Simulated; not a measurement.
# C3H5ClF at 4 levels of theory: results, times and hardware

C3H5ClF (SMILES CC[C+](F)Cl) has 10 atoms, and is taken here with a charge of +1 and with spin multiplicity 1. A run at the CCSD(T)/def2-SVP level (99 basis functions) needed 8.1 s, on 2 threads of an Arm Neoverse V1. Every run below took under ten seconds.

Neighbour distances: C–Cl 1.65 Å, C–F 1.27 Å, C–C 1.45 to 1.58 Å, C–H 1.10 Å. Single points, run with an electronic-structure code. Each one ran with 2 threads of an Arm Neoverse V1.
- PBE0 (def2-TZVPD, 242 functions; also forces): 8.7 s; energy −676.75479 hartree, HOMO–LUMO gap 6.39 eV
- MP2 (def2-TZVPP, 236 functions; 9 frozen orbitals): 5.1 s; energy −676.16338 hartree, correlation energy −0.92149 hartree
- CCSD(T) (def2-SVP, 99 functions; 9 frozen orbitals): 8.1 s; energy −675.61525 hartree, correlation energy −0.79406 hartree

No ratio to PBE0/def2-TZVPD is drawn for MP2/def2-TZVPP or CCSD(T)/def2-SVP, since the runs differ in settings.

Another geometry was used too. Neighbour distances: C–Cl 1.64 Å, C–F 1.29 Å, C–C 1.44 to 1.57 Å, C–H 1.09 Å. Single point, computed with an electronic-structure code. Settings: def2-SVP (99 functions); no search from other starts. r²SCAN-D4 took 1.9 s on 2 threads of an Arm Neoverse V1. Result: energy −676.58806 hartree.

The CCSD(T)/def2-SVP run was launched with `dft run input.yaml --threads 2 --pin off --max-ram 4350MiB --events-out events.jsonl --progress --plain --runs-dir runs`.

Each time is the wall time of a single run on a shared host, where other jobs can slow it. The program was a development build of December 2026, and later builds may differ in speed. Unless noted, its times include a search for a lower state from other starts. The results hold for the settings shown, and need not be converged.
